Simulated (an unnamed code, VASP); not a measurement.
# AuAg2: RPBE and r²SCAN

The system is a crystal of composition AuAg2. A relaxation of cell and atoms at the r²SCAN level (6 atoms, 12×12×6 k mesh) finished in 3.6 min in the unnamed code, on 1 thread of an Intel Xeon Platinum 8488C (Sapphire Rapids).

Starting cell: 6 atoms, space group P-3m1, edges of 4.626, 4.626 and 5.665 Å, angles of 90°, 90° and 120°, 17.50 Å³ per atom. Relaxation of cell and atoms, run with the unnamed code. Further output: fields on a grid. Settings: plane waves to 500 eV with PAW; a 12×12×6 k mesh; no spin polarisation. r²SCAN took 3.6 min on 1 thread of an Intel Xeon Platinum 8488C (Sapphire Rapids). Result: relaxed volume 17.52 Å³/atom, no gap.

Starting cell: 3 atoms, edges of 4.536, 4.536 and 3.164 Å, angles of 90°, 90° and 120°, 18.80 Å³ per atom. Relaxation of cell and atoms, computed with VASP 6.6.1. Settings: plane waves to 600 eV with PAW (Ag, Au); a 7×7×8 k mesh; no spin polarisation. Result: relaxed volume 18.71 Å³/atom, no gap.

The r²SCAN run was launched with `dft run input.yaml --threads 1 --pin off --max-ram 2560MiB --backend cpu --events-out ev --progress --plain --runs-dir out`.

Each time is the wall time of a single run on a shared host, where other jobs can slow it. The unnamed code was a development build of December 2026, and later builds may differ in speed. The results hold for the settings shown, and need not be converged.
